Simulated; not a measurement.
# MoSi127: results and run times by method

The system is a supercell of composition MoSi127 with a charge of −2 per cell. A run at the HSE06 level (128 atoms, 1×1×1 shifted k mesh) needed 34 s, on one NVIDIA H100 GPU and 4 threads of an AMD EPYC 7R13 (Zen 3), building on an earlier run. Every run below took under a minute.

Cell: 128 atoms, edges of 15.471 Å, angles of 60°, 20.46 Å³ per atom. Single points with forces, computed with an electronic-structure code. Settings: no spin polarisation. Each run used one NVIDIA H100 GPU and 4 threads of an AMD EPYC 7R13 (Zen 3).

| Method | Basis | k mesh | Gap (eV) | Largest force (eV/Å) | Wall time | Notes |
| --- | --- | --- | --- | --- | --- | --- |
| PBE | PAW (an earlier set), 420 eV | 2×2×2 shifted | 0.20 | 0.152 | 18 s | started from an earlier run; also populations and analysis of states |
| r²SCAN | PAW (an earlier set), 500 eV | 2×2×2 shifted | 0.28 | 0.161 | 9.5 s |  |
| HSE06 | PAW (an earlier set), 420 eV | 1×1×1 shifted | 0.83 | 0.140 | 34 s | started from an earlier run; also populations and analysis of states |

No ratio to PBE is drawn for r²SCAN or HSE06, since the runs differ in settings.

Each time is the wall time of a single run on a host shared with other jobs, which makes it rough. Other jobs may have used the GPU too. The times of the program are those of a development build of December 2026. Gaps lie between the cell's highest filled and lowest empty level on the k mesh. The results hold for the settings shown, and need not be converged.
